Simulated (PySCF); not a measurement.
# C7H11ClO: results and run times by method

C7H11ClO (SMILES CC(=CC(C)C)C(=O)Cl) has 20 atoms, and is taken here as neutral and with spin multiplicity 1. An NMR calculation at the PBE0/pcSseg-1 level (215 basis functions) took 46 s in PySCF, on 1 thread of an Arm Neoverse V2.

Neighbour distances: C–Cl 1.80 Å, C–O 1.19 Å, C–C 1.35 to 1.53 Å, C–H 1.10 Å. NMR calculations, run with PySCF 2.14.0 (with in-house routines). Settings: pcSseg-1 (215 functions); density fitting. Hardware for each run: 1 thread of an Arm Neoverse V2.
- PBE0 (continuum solvent, chloroform; also field gradients): 46 s; mean C shielding 100.6 ppm, mean H shielding 29.24 ppm, HOMO–LUMO gap 5.80 eV
- mPW1PW91: 42 s; mean C shielding 100.0 ppm, mean H shielding 29.36 ppm, HOMO–LUMO gap 5.89 eV

No cost ratio is given, since the runs differ in settings.

Each time is the wall time of a single run on a host shared with other jobs, which makes it rough. Results belong to these settings; their convergence is not shown here.
